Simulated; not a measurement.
# What r²SCAN and HSE06 cost for Sr3Ca5F16

The system is a periodic cell of composition Sr3Ca5F16. A run at the HSE06 level (96 atoms, 1×1×1 k mesh) needed 26 s, on one NVIDIA GB200 GPU and 8 threads of an Arm Neoverse V2.

Cell: 96 atoms, space group P1, edges of 11.100 Å, angles of 90°, 14.25 Å³ per atom. Single points with forces, populations and analysis of states, run with an electronic-structure code. Settings: a 1×1×1 k mesh; no spin polarisation. Hardware for each run: one NVIDIA GB200 GPU and 8 threads of an Arm Neoverse V2.
- r²SCAN (plane waves to 500 eV with PAW): 4.2 s; gap 7.83 eV, largest force 0.049 eV/Å
- HSE06 (plane waves to 420 eV with PAW): 26 s; gap 9.25 eV, largest force 0.026 eV/Å

No cost ratio is given, since the runs differ in settings.

The HSE06 run was launched with `dft run in.yaml --threads 8 --pin off --max-ram 118750MiB --runs-dir r --events-out ev --progress --plain --backend cuda --devices 0, --max-vram 170GiB`.

Times are wall-clock times, each measured once on a host shared with other jobs, which makes it rough. Other jobs may have used the GPU too. The times of the program are those of a development build of December 2026. Gaps are read on the k mesh, which can miss the band edges. The results hold for the settings shown, and need not be converged.
